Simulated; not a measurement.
# Ta2B2 at 8 levels of theory: results, times and hardware

Ta2B2 has 4 atoms, and is taken here as neutral and with spin multiplicity 3, which need not be its ground state. A run at the RPA@PBE/def2-TZVP level (142 basis functions) took 5.5 s, on 4 threads of an Arm Neoverse V2, building on an earlier run.

Neighbour distances: Ta–Ta 2.36 Å, Ta–B 2.13 Å, B–B 1.66 Å. Single points, computed with an electronic-structure code. Settings: def2-TZVP (142 functions); unrestricted; no search from other starts; core potential; started from an earlier run. Hardware for each run: 4 threads of an Arm Neoverse V2.

| Method | Energy (hartree) | Correlation energy (hartree) | Wall time | Notes |
| --- | --- | --- | --- | --- |
| PBE-D4 | −163.51798 | – | 3.0 s |  |
| B97M-V | −163.52228 | – | 17 s |  |
| r²SCAN-D4 | −163.52736 | – | 18 s |  |
| PBE0-D4 | −163.40251 | – | 9.5 s |  |
| ωB97M-V | −163.25489 | – | 46 s |  |
| ωB97X-V | −163.35286 | – | 37 s |  |
| B2PLYP | −163.21300 | – | 11 s | 2 frozen orbitals |
| RPA@PBE | −163.08131 | −1.34418 | 5.5 s | 2 frozen orbitals |

No ratio to PBE-D4 is drawn for the higher levels, because of a start from an earlier run. ⟨S²⟩ of the unrestricted determinant reaches 2.50, against 2.00 for a pure spin state.

The RPA@PBE run was launched with `dft run in.yaml --threads 4 --pin off --events-out ev --progress --plain --max-ram 3916MiB`.

Each time is the wall time of a single run on a host shared with other jobs, which makes it rough. The times of the program are those of a development build of December 2026. The results hold for the settings shown, and need not be converged.
